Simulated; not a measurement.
# Pd5NiAl6: results and run times by method

The system is a crystal of composition Pd5NiAl6. A run at the r²SCAN level (12 atoms, 10×10×4 k mesh) needed 2.2 min, on 4 threads of an Intel Xeon at 2.5 GHz (Skylake/Cascade Lake). Every run below took under five minutes.

Cell: 12 atoms, space group P4/mmm, edges of 4.297, 4.297 and 9.215 Å, angles of 90°, 14.18 Å³ per atom. Single points with forces, stress, bands on a path, DOS and populations, run with an electronic-structure code. Settings: a 10×10×4 k mesh; no spin polarisation. Each run used 4 threads of an Intel Xeon at 2.5 GHz (Skylake/Cascade Lake).
- LDA (plane waves to 420 eV with PAW; also fields on a grid): 85 s; no gap, pressure −9.5 GPa, largest force 0.012 eV/Å
- PBE (plane waves to 420 eV with PAW; also fields on a grid): 82 s; no gap, pressure 0.0 GPa, largest force 0.003 eV/Å
- r²SCAN (plane waves to 500 eV with PAW): 2.2 min; no gap, pressure −4.1 GPa, largest force 0.007 eV/Å

No ratio to PBE is drawn for r²SCAN, since the runs differ in settings.

The r²SCAN run was launched with `dft run input.yaml --threads 4 --pin off --max-ram 8192MiB --backend cpu --events-out ev --progress --plain --runs-dir out`.

Times are wall-clock times, each measured once on a shared host, where other jobs can slow it. The program was a development build of December 2026, and later builds may differ in speed. The results hold for the settings shown, and need not be converged.
